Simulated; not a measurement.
Timings for AlSi2HBrCl: HF and r²SCAN

AlSi2HBrCl (SMILES Cl[Si]1=[Si+][AlH-]1[Br]) has 6 atoms, and is taken here as neutral and with spin multiplicity 1. A run at the r²SCAN-D4/def2-SVP level (109 basis functions) took 1.8 s, on 2 threads of an Intel Xeon Platinum 8375C (Ice Lake).

Neighbour distances include: Al–Br 2.29 Å, Si–Cl 2.04 Å, Si–Si 2.21 Å, Al–Si 2.45 to 2.49 Å. Single points, run with an electronic-structure code. Each one ran with 2 threads of an Intel Xeon Platinum 8375C (Ice Lake).

Method     Basis                     Energy (hartree)  HOMO–LUMO gap (eV)  Wall time  Notes
r²SCAN-D4  def2-SVP (109 functions)  −3855.57826       1.12                1.8 s      no search from other starts
HF         STO-3G (55 functions)     −3810.00615       –                   0.58 s

No ratio is drawn from the two times, since the runs differ in settings.

The r²SCAN-D4/def2-SVP run was launched with:
    dft run input.yaml --threads 2 --pin off --max-ram 4350MiB --events-out events.jsonl --progress --plain --runs-dir runs

Each time is the wall time of a single run on a host shared with other jobs, which makes it rough. The program was a development build of December 2026, and later builds may differ in speed. Unless noted, its times include a search for a lower state from other starts. Results belong to these settings; their convergence is not shown here.
